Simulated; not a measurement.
# BPH3Cl3: results and run times by method

BPH3Cl3 has 8 atoms, and is taken here as neutral and with spin multiplicity 1. A geometry optimisation at the PBE0-D4/6-31G* level (97 basis functions) finished in 26 s, on 2 threads of an Arm Neoverse V2.

Neighbour distances at the start: B–Cl 1.74 to 1.82 Å, P–H 1.42 Å. No bond of normal length joins BCl3 and PH3, which come within 2.35 Å. Geometry optimisation, computed with an electronic-structure code. Settings: 6-31G* (97 functions). PBE0-D4 took 26 s on 2 threads of an Arm Neoverse V2. Result: energy −1748.02555 hartree, dipole 0.94 D.

Neighbour distances at the start: B–Cl 1.75 to 1.83 Å, P–H 1.43 to 1.44 Å. No bond of normal length joins BCl3 and PH3, which come within 2.29 Å. Geometry optimisation, run with an electronic-structure code. Settings: def2-SVP (101 functions). PBE-D4 took 47 s on 2 threads of an Arm Neoverse V1. Result: energy −1747.39338 hartree, dipole 0.83 D.

The PBE0-D4/6-31G* run was launched with `dft run input.yaml --threads 2 --pin off --max-ram 3072MiB --backend cpu --events-out ev --progress --plain --runs-dir out`.

Times are wall-clock times, each measured once on a shared host, where other jobs can slow it. The times of the program are those of a development build of December 2026. Unless noted, its times include a search for a lower state from other starts. The results hold for the settings shown, and need not be converged.
